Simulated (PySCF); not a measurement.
# What BP86 and B3LYP cost for TbH3O3

TbH3O3 has 7 atoms, and is taken here with a charge of +1 and with spin multiplicity 1. A run at the B3LYP level (87 basis functions) took 4.1 s in PySCF, on 2 threads of an Arm Neoverse V2, building on an earlier run.

Neighbour distances: Tb–O 1.92 Å, O–H 0.97 Å. Single points with forces, run with PySCF 2.14.0. Settings: Tb lcecp-2-SVP with ECP53, O def2-SVP, H def2-SVP (87 functions); density fitting; 7 f electrons in the core, outside the multiplicity; started from an earlier run. Each one ran with 2 threads of an Arm Neoverse V2.
- BP86: 4.4 s; energy −270.67245 hartree, HOMO–LUMO gap 4.48 eV
- B3LYP: 4.1 s; energy −270.60723 hartree, HOMO–LUMO gap 6.10 eV

No ratio is drawn from the two times, because of a start from an earlier run.

The B3LYP run was launched with `OMP_NUM_THREADS=2 python run.py`.

Each time is the wall time of a single run on a shared host, where other jobs can slow it. The results hold for the settings shown, and need not be converged.
